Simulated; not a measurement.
# Timings for C5H7NSi: HF and r²SCAN

C5H7NSi (SMILES C=C1C[SiH](C#N)C1) has 14 atoms, and is taken here as neutral and with spin multiplicity 1. A run at the r²SCAN-D4/def2-SVP level (137 basis functions) needed 1.8 s, on 4 threads of an Arm Neoverse V2. Every run below took under ten seconds.

Neighbour distances include: Si–C 1.87 to 1.91 Å, C–N 1.15 Å, C–C 1.32 to 1.51 Å, Si–H 1.46 Å. Single points, computed with an electronic-structure code. Hardware for each run: 4 threads of an Arm Neoverse V2.
- r²SCAN-D4 (def2-SVP, 137 functions; no search from other starts): 1.8 s; energy −538.48429 hartree
- HF (STO-3G, 46 functions): 0.16 s; energy −530.41534 hartree

No ratio is drawn from the two times, since the runs differ in settings.

The r²SCAN-D4/def2-SVP run was launched with `dft run input.yaml --threads 4 --pin off --max-ram 7830MiB --events-out events.jsonl --progress --plain --runs-dir runs`.

Each time is the wall time of a single run on a shared host, where other jobs can slow it. The times of the program are those of a development build of December 2026. Unless noted, its times include a search for a lower state from other starts. The results hold for the settings shown, and need not be converged.
